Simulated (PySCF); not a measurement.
# C2H9BN2: results and run times by method

C2H9BN2 (SMILES CCB(N)N) has 14 atoms, and is taken here as neutral and with spin multiplicity 1. A run at the CCSD(T)/6-31G* level (88 basis functions) needed 43 s in PySCF, on 1 thread of an Intel Xeon at 2.7 GHz. Every run below took under five minutes.

Neighbour distances include: C–C 1.53 Å, B–N 1.42 Å, B–C 1.59 Å, N–H 1.00 Å. Single points, run with PySCF 2.14.0. Hardware for each run: 1 thread of an Intel Xeon at 2.7 GHz.

| Method | Basis | Energy (hartree) | Correlation energy (hartree) | HOMO–LUMO gap (eV) | Dipole (D) | Wall time | Notes |
| --- | --- | --- | --- | --- | --- | --- | --- |
| PBE | 6-31+G* (108 functions) | −215.77940 | – | 4.78 | 1.18 | 66 s | also forces |
| HF | def2-SVP (115 functions) | −214.50251 | – | 14.69 | 1.21 | 26 s | also forces |
| B3LYP | 6-31G* (93 functions) | −216.07462 | – | 8.07 | 1.33 | 47 s | Cartesian functions; also forces |
| PBE0 | def2-SVP (115 functions) | −215.66213 | – | 8.18 | 1.35 | 1.7 min | also forces |
| B2PLYP | STO-3G (34 functions) | −212.98442 | – | – | – | 13 s | 5 frozen orbitals |
| CCSD(T) | 6-31G* (88 functions) | −215.37546 | −0.73117 | – | – | 43 s | 5 frozen orbitals |

At the same numerical settings on the same kind of machine, PBE0/def2-SVP took about 4.0 times as long as HF/def2-SVP. No ratio to HF/def2-SVP is drawn for B3LYP/6-31G*, B2PLYP/STO-3G or CCSD(T)/6-31G*, since the runs differ in settings.

The CCSD(T)/6-31G* run was launched with `OMP_NUM_THREADS=1 python calc.py`.

Times are wall-clock times, each measured once on a shared host, where other jobs can slow it. The results hold for the settings shown, and need not be converged.
